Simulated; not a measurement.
# Timings for C3H4CuN: PBE, PBE0 and more

C3H4CuN has 9 atoms, and is taken here as neutral and with spin multiplicity 3, which need not be its ground state. A run at the PBE0-D4/def2-TZVP level (193 basis functions) needed 7.0 s, on 4 threads of an Arm Neoverse V2.

Neighbour distances: Cu–C 1.86 to 2.05 Å, C–N 1.17 Å, C–C 1.37 Å, C–H 1.10 Å. Single points, run with an electronic-structure code. Settings: def2-TZVP (193 functions); unrestricted; no search from other starts. Each run used 4 threads of an Arm Neoverse V2.

| Method | Energy (hartree) | Wall time | Notes |
| --- | --- | --- | --- |
| PBE-D4 | −1811.47410 | 3.2 s | started from an earlier run |
| r²SCAN-D4 | −1811.82140 | 6.5 s | started from an earlier run |
| PBE0-D4 | −1811.47488 | 7.0 s |  |

No ratio to PBE-D4 is drawn for r²SCAN-D4 or PBE0-D4, because of different settings or a start from an earlier run.

The PBE0-D4 run was launched with `dft run in.yaml --threads 4 --pin off --events-out ev --progress --plain --max-ram 3916MiB`.

Times are wall-clock times, each measured once on a host shared with other jobs, which makes it rough. The program was a development build of December 2026, and later builds may differ in speed. Results belong to these settings; their convergence is not shown here.
